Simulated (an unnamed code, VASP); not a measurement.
# The cost of calculations on CdPbCl4

The system is a crystal of composition CdPbCl4. A relaxation of cell and atoms at the r²SCAN+rVV10 level (6 atoms, 6×6×6 k mesh) took 58 s in the unnamed code, on 2 threads of an Arm Neoverse V1.

Starting cell: 6 atoms, space group F-43m, edges of 5.850 Å, angles of 60°, 23.60 Å³ per atom. Relaxation of cell and atoms, computed with the unnamed code. Further output: fields on a grid. Settings: plane waves to 500 eV with PAW; a 6×6×6 k mesh; no spin polarisation. r²SCAN+rVV10 took 58 s on 2 threads of an Arm Neoverse V1. Result: relaxed volume 24.57 Å³/atom, no gap.

The cell is the same as at the start above. Single point with forces and stress, computed with VASP 6.6.1. Settings: plane waves to 500 eV with PAW (Cd, Cl, Pb_d); a 4×4×4 k mesh; no spin polarisation; PBEsol. Result: no gap, pressure 0.0 GPa, largest force 0.008 eV/Å.

The r²SCAN+rVV10 run was launched with `dft run input.yaml --threads 2 --pin off --max-ram 2211MiB --backend cpu --events-out ev --progress --plain --runs-dir out`.

Times are wall-clock times, each measured once on a shared host, where other jobs can slow it. The unnamed code was a development build of December 2026, and later builds may differ in speed. Results belong to these settings; their convergence is not shown here.
